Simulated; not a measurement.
How long does CCSD(T) take for CH6BFSSi?

CH6BFSSi (SMILES BSC(F)[SiH3]) has 11 atoms, and is taken here as neutral and with spin multiplicity 1. A run at the CCSD(T)/def2-TZVPP level (261 basis functions) took 2.5 min, on 4 threads of an Arm Neoverse V2. Every run below took under five minutes.

Neighbour distances include: C–S 1.81 Å, B–S 1.76 Å, Si–C 1.91 Å, C–F 1.39 Å. Single points, run with an electronic-structure code. Hardware for each run: 4 threads of an Arm Neoverse V2.

Method     Basis                       Energy (hartree)  Correlation energy (hartree)  HOMO–LUMO gap (eV)  Dipole (D)  Wall time  Notes
PBE-D4     def2-TZVPP (261 functions)  −853.66021        –                             4.69                1.39        2.3 s      also forces
r²SCAN-D4  def2-TZVPP (261 functions)  −854.03467        –                             5.24                1.48        4.4 s      also forces
B3LYP-D4   def2-TZVPP (261 functions)  −854.23582        –                             6.38                1.51        4.5 s      also forces
PBE0-D4    def2-TZVPP (261 functions)  −853.73380        –                             6.80                –           2.9 s
ωB97X-V    def2-TZVPP (261 functions)  −854.01678        –                             11.25               –           7.0 s
B2PLYP     def2-TZVPP (261 functions)  −853.80346        –                             –                   –           5.5 s      13 frozen orbitals
MP2        def2-QZVPP (491 functions)  −852.94576        −0.88910                      –                   –           21 s       13 frozen orbitals
CCSD(T)    def2-TZVPP (261 functions)  −852.94222        −0.91311                      –                   –           2.5 min    13 frozen orbitals

At the same numerical settings on the same kind of machine, r²SCAN-D4/def2-TZVPP took about 1.9 times as long as PBE-D4/def2-TZVPP, and B3LYP-D4/def2-TZVPP about 1.9 times. No ratio to PBE-D4/def2-TZVPP is drawn for the other higher levels, since the runs differ in settings.

The CCSD(T)/def2-TZVPP run was launched with:
    dft run in.yaml --threads 4 --pin off --events-out ev --progress --plain --max-ram 10444MiB

Times are wall-clock times, each measured once on a shared host, where other jobs can slow it. The program was a development build of December 2026, and later builds may differ in speed. Unless noted, its times include a search for a lower state from other starts. The results hold for the settings shown, and need not be converged.
